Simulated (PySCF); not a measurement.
# C5H10S at 3 levels of theory: results, times and hardware

C5H10S (SMILES CSCC1CC1) has 16 atoms, and is taken here as neutral and with spin multiplicity 1. An NMR calculation at the PBE0/pcSseg-1 level (159 basis functions) took 21 s in PySCF, on 1 thread of an Intel Xeon at 2.7 GHz. Every run below took under a minute.

Neighbour distances: C–S 1.81 to 1.83 Å, C–C 1.50 Å, C–H 1.08 to 1.09 Å. NMR calculations, computed with PySCF 2.14.0 (with in-house routines). Settings: density fitting. Hardware for each run: 1 thread of an Intel Xeon at 2.7 GHz.
- HCTH407 (def2-TZVP, 252 functions; continuum solvent, dichloromethane; also field gradients): 49 s; mean C shielding 166.6 ppm, mean H shielding 30.39 ppm, HOMO–LUMO gap 5.11 eV
- PBE0 (pcSseg-1, 159 functions): 21 s; mean C shielding 168.4 ppm, mean H shielding 30.43 ppm, HOMO–LUMO gap 7.38 eV
- WP04 (6-311G**, 176 functions): 27 s; mean C shielding 159.7 ppm, mean H shielding 31.14 ppm, HOMO–LUMO gap 6.49 eV

No ratio to HCTH407/def2-TZVP is drawn for PBE0/pcSseg-1 or WP04/6-311G**, since the runs differ in settings.

Each time is the wall time of a single run on a host shared with other jobs, which makes it rough. Results belong to these settings; their convergence is not shown here.
